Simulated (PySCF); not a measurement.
# The cost of calculations on C3H3BrN2

C3H3BrN2 (SMILES Brc1cn[nH]c1) has 9 atoms, and is taken here as neutral and with spin multiplicity 1. An NMR calculation at the PBE0/pcSseg-2 level (285 basis functions) took 75 s in PySCF, on 1 thread of an Arm Neoverse N1. Every run below took under five minutes.

Neighbour distances include: C–Br 1.86 Å, N–N 1.33 Å, C–N 1.32 to 1.35 Å, C–C 1.37 to 1.40 Å. NMR calculations, computed with PySCF 2.14.0 (with in-house routines). Settings: pcSseg-2 (285 functions); density fitting. Each one ran with 1 thread of an Arm Neoverse N1.

| Method | Mean C shielding (ppm) | Mean H shielding (ppm) | HOMO–LUMO gap (eV) | Wall time | Notes |
| --- | --- | --- | --- | --- | --- |
| KT3 | 59.8 | 23.52 | 4.96 | 78 s |  |
| B97-2 | 53.0 | 23.41 | 6.72 | 60 s |  |
| PBE0 | 51.2 | 23.25 | 7.02 | 75 s | also field gradients and fields on a grid |
| ωB97X-D | 49.6 | 23.34 | 10.61 | 83 s |  |

With matching settings and hardware, ωB97X-D took about 1.1 times as long as KT3. No ratio to KT3 is drawn for PBE0, since the runs differ in settings.

Each time is the wall time of a single run on a host shared with other jobs, which makes it rough. The results hold for the settings shown, and need not be converged.
